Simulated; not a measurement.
# What PBEsol and HSE06 cost for Zn49O48

The system is a supercell of composition Zn49O48. A run at the HSE06 level (97 atoms, 1×1×1 shifted k mesh) finished in 40 s, on one NVIDIA GB200 GPU and 8 threads of an Arm Neoverse V2. Every run below took under a minute.

Cell: 97 atoms, edges of 9.690, 11.189 and 10.429 Å, angles of 90°, 11.66 Å³ per atom. Single point with forces, populations and analysis of states, computed with an electronic-structure code. Settings: plane waves to 420 eV with PAW; a 1×1×1 shifted k mesh; no spin polarisation; symmetry off. HSE06 took 40 s on one NVIDIA GB200 GPU and 8 threads of an Arm Neoverse V2. Result: gap 1.32 eV, largest force 0.128 eV/Å.

At one k point in this cell, the results of HSE06 may be off.

Starting cell: 97 atoms, edges of 9.690, 11.189 and 10.429 Å, angles of 90°, 11.66 Å³ per atom. Its atoms' positions may differ from those above. Relaxation of the atoms, computed with an electronic-structure code. Further output: populations. Settings: plane waves to 420 eV with PAW; a 1×1×1 shifted k mesh; no spin polarisation; symmetry off. PBEsol took 7.4 s on one NVIDIA GB200 GPU and 8 threads of an Arm Neoverse V2. Result: gap 1.06 eV.

The HSE06 run was launched with `dft run in.yaml --threads 8 --pin off --max-ram 118750MiB --runs-dir r --events-out ev --progress --plain --backend cuda --devices 0, --max-vram 170GiB`.

Times are wall-clock times, each measured once on a host shared with other jobs, which makes it rough. Other jobs may have used the GPU too. The program was a development build of December 2026, and later builds may differ in speed. Gaps lie between the cell's highest filled and lowest empty level on the k mesh. Results belong to these settings; their convergence is not shown here.
